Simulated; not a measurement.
CH6BrNOSi at 8 levels of theory: results, times and hardware

CH6BrNOSi (SMILES N[SiH](O)CBr) has 11 atoms, and is taken here as neutral and with spin multiplicity 1. A run at the CCSD(T)/def2-TZVPP level (267 basis functions) took 3.4 s, on one NVIDIA H100 GPU and 2 threads of an AMD EPYC 7R13 (Zen 3). Every run below took under a minute.

Neighbour distances include: C–Br 1.95 Å, Si–O 1.65 Å, Si–N 1.70 Å, Si–C 1.88 Å. Single points, computed with an electronic-structure code.

Method     Basis                       Energy (hartree)  Correlation energy (hartree)  HOMO–LUMO gap (eV)  Dipole (D)  Wall time  Hardware                                            Notes
PBE-D4     def2-TZVPP (267 functions)  −3034.78636       –                             5.03                1.71        4.2 s      2 threads, AMD EPYC 7R13 (Zen 3)                    also forces
r²SCAN-D4  def2-TZVPP (267 functions)  −3035.39073       –                             5.59                1.85        7.5 s      2 threads, AMD EPYC 7R13 (Zen 3)                    also forces
B3LYP-D4   def2-TZVPP (267 functions)  −3035.58904       –                             6.85                1.85        9.5 s      2 threads, AMD EPYC 7R13 (Zen 3)                    also forces
PBE0-D4    def2-TZVPP (267 functions)  −3034.91504       –                             7.34                –           6.0 s      2 threads, AMD EPYC 7R13 (Zen 3)
ωB97M-V    def2-TZVPP (267 functions)  −3035.29154       –                             11.54               1.84        19 s       2 threads, AMD EPYC 7R13 (Zen 3)                    also forces
B2PLYP     def2-TZVPP (267 functions)  −3034.88937       –                             –                   –           10 s       2 threads, AMD EPYC 7R13 (Zen 3)                    17 frozen orbitals
MP2        def2-QZVPP (510 functions)  −3033.67507       −1.40110                      –                   –           4.2 s      1 × NVIDIA H100 + 2 threads, AMD EPYC 7R13 (Zen 3)  17 frozen orbitals
CCSD(T)    def2-TZVPP (267 functions)  −3033.30702       −1.10024                      –                   –           3.4 s      1 × NVIDIA H100 + 2 threads, AMD EPYC 7R13 (Zen 3)  17 frozen orbitals

With matching settings and hardware, r²SCAN-D4/def2-TZVPP took about 1.8 times as long as PBE-D4/def2-TZVPP, and ωB97M-V/def2-TZVPP about 4.5 times. No ratio to PBE-D4/def2-TZVPP is drawn for some of the others, since the runs differ in hardware or settings.

Neighbour distances at the start include: C–Br 1.97 Å, Si–O 1.69 Å, Si–N 1.72 Å, Si–C 1.90 Å. Geometry optimisation, run with an electronic-structure code. Settings: def2-TZVP (214 functions). PBE0-D4 took 20 s on one NVIDIA H100 GPU and 2 threads of an AMD EPYC 7R13 (Zen 3). Result: energy −3034.91062 hartree, dipole 1.88 D.

The CCSD(T)/def2-TZVPP run was launched with:
    dft run in.yaml --threads 2 --pin off --events-out ev --progress --plain --max-ram 22528MiB --backend cuda --devices 0, --max-vram 18GiB

Times are wall-clock times, each measured once on a host shared with other jobs, which makes it rough. Other jobs may have used the GPU too. The program was a development build of December 2026, and later builds may differ in speed. Unless noted, its times include a search for a lower state from other starts. The results hold for the settings shown, and need not be converged.
